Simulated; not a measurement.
C2H4CuNS at 3 levels of theory: results, times and hardware

C2H4CuNS has 9 atoms, and is taken here with a charge of +1 and with spin multiplicity 2. A run at the PBE0-D4/def2-TZVP level (199 basis functions) needed 7.0 s, on 4 threads of an Arm Neoverse V2, building on an earlier run. Every run below took under ten seconds.

Neighbour distances include: Cu–S 2.14 Å, Cu–N 1.82 Å, C–N 1.17 Å, C–C 1.45 Å. Single points, computed with an electronic-structure code. Settings: def2-TZVP (199 functions); unrestricted; no search from other starts; started from an earlier run. Hardware for each run: 4 threads of an Arm Neoverse V2.

Method     Energy (hartree)  Wall time
PBE-D4     −2171.35849       3.5 s
r²SCAN-D4  −2171.81631       8.0 s
PBE0-D4    −2171.38396       7.0 s

No ratio to PBE-D4 is drawn for r²SCAN-D4 or PBE0-D4, because of a start from an earlier run.

The PBE0-D4 run was launched with:
    dft run in.yaml --threads 4 --pin off --events-out ev --progress --plain --max-ram 3916MiB

Times are wall-clock times, each measured once on a shared host, where other jobs can slow it. The program was a development build of December 2026, and later builds may differ in speed. Results belong to these settings; their convergence is not shown here.
